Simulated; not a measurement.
# AlSiPH5Cl at 11 levels of theory: results, times and hardware

AlSiPH5Cl (SMILES P[SiH2][AlH][Cl]) has 9 atoms, and is taken here as neutral and with spin multiplicity 1. A run at the CCSD(T)/def2-TZVPP level (238 basis functions) took 38 s, on 2 threads of an AMD EPYC 9B45 (Zen 5).

Neighbour distances include: Al–Cl 2.11 Å, Si–P 2.27 Å, Al–Si 2.43 Å, P–H 1.42 Å. Single points, computed with an electronic-structure code. Each run used 2 threads of an AMD EPYC 9B45 (Zen 5).

| Method | Basis | Energy (hartree) | Correlation energy (hartree) | HOMO–LUMO gap (eV) | Dipole (D) | Wall time | Notes |
| --- | --- | --- | --- | --- | --- | --- | --- |
| LDA | def2-TZVPP (238 functions) | −1331.58165 | – | 3.23 | – | 0.85 s |  |
| revPBE-D4 | def2-TZVPP (238 functions) | −1336.34595 | – | 3.43 | – | 1.2 s |  |
| B97M-V | def2-TZVPP (238 functions) | −1336.25430 | – | 3.75 | – | 5.0 s |  |
| r²SCAN-D4 | def2-TZVPP (238 functions) | −1336.47754 | – | 3.78 | 1.10 | 2.7 s | also forces |
| HSE06-D4 | def2-TZVPP (238 functions) | −1336.04687 | – | 4.34 | – | 2.2 s |  |
| LC-ωPBE | def2-TZVPP (238 functions) | −1336.18185 | – | 9.51 | – | 1.6 s |  |
| PBE0-D4 | def2-TZVPP (238 functions) | −1336.07504 | – | 5.09 | – | 3.3 s |  |
| PBE-QIDH | def2-TZVPP (238 functions) | −1335.72265 | – | – | – | 3.5 s | 20 frozen orbitals |
| MP2 | def2-QZVPP (430 functions) | −1334.74281 | −0.59220 | – | – | 10 s | 20 frozen orbitals |
| RPA@PBE | def2-TZVPP (238 functions) | −1335.06040 | −1.00708 | – | – | 2.5 s | 20 frozen orbitals |
| CCSD(T) | def2-TZVPP (238 functions) | −1334.75060 | −0.63834 | – | – | 38 s | 20 frozen orbitals |

With matching settings and hardware, PBE-QIDH/def2-TZVPP took about 2.8 times as long as revPBE-D4/def2-TZVPP, RPA@PBE/def2-TZVPP about 2.0 times and CCSD(T)/def2-TZVPP about 30 times. No ratio to revPBE-D4/def2-TZVPP is drawn for r²SCAN-D4/def2-TZVPP or MP2/def2-QZVPP, since the runs differ in settings.

The CCSD(T)/def2-TZVPP run was launched with `dft run in.yaml --threads 2 --pin off --events-out ev --progress --plain --max-ram 4352MiB`.

Each time is the wall time of a single run on a shared host, where other jobs can slow it. The program was a development build of December 2026, and later builds may differ in speed. Unless noted, its times include a search for a lower state from other starts. The results hold for the settings shown, and need not be converged.
